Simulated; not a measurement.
# The cost of calculations on CH3B2Cl

CH3B2Cl has 7 atoms, and is taken here as neutral and with spin multiplicity 1. A run at the CCSD(T)/def2-TZVPP level (177 basis functions) took 9.5 s, on 2 threads of an Intel Xeon Platinum 8488C (Sapphire Rapids). Every run below took under ten seconds.

Neighbour distances include: B–Cl 1.74 Å, B–C 1.43 to 1.44 Å, B–B 1.71 Å, C–H 1.07 Å. Single points, run with an electronic-structure code. Settings: def2-TZVPP (177 functions). Hardware for each run: 2 threads of an Intel Xeon Platinum 8488C (Sapphire Rapids).
- PBE-D4: 1.2 s; energy −549.53658 hartree
- r²SCAN-D4: 2.0 s; energy −549.77100 hartree
- B3LYP-D4: 1.8 s; energy −549.89055 hartree
- PBE0-D4: 1.8 s; energy −549.59087 hartree, HOMO–LUMO gap 7.96 eV
- ωB97M-V: 4.4 s; energy −549.79111 hartree
- CCSD(T) (8 frozen orbitals): 9.5 s; energy −549.13818 hartree, correlation energy −0.61480 hartree

With matching settings and hardware, r²SCAN-D4 took about 1.6 times as long as PBE-D4, ωB97M-V about 3.5 times and CCSD(T) about 7.6 times.

The CCSD(T) run was launched with `dft run in.yaml --threads 2 --pin off --events-out ev --progress --plain --max-ram 4352MiB`.

Times are wall-clock times, each measured once on a shared host, where other jobs can slow it. The program was a development build of December 2026, and later builds may differ in speed. Unless noted, its times include a search for a lower state from other starts. Results belong to these settings; their convergence is not shown here.
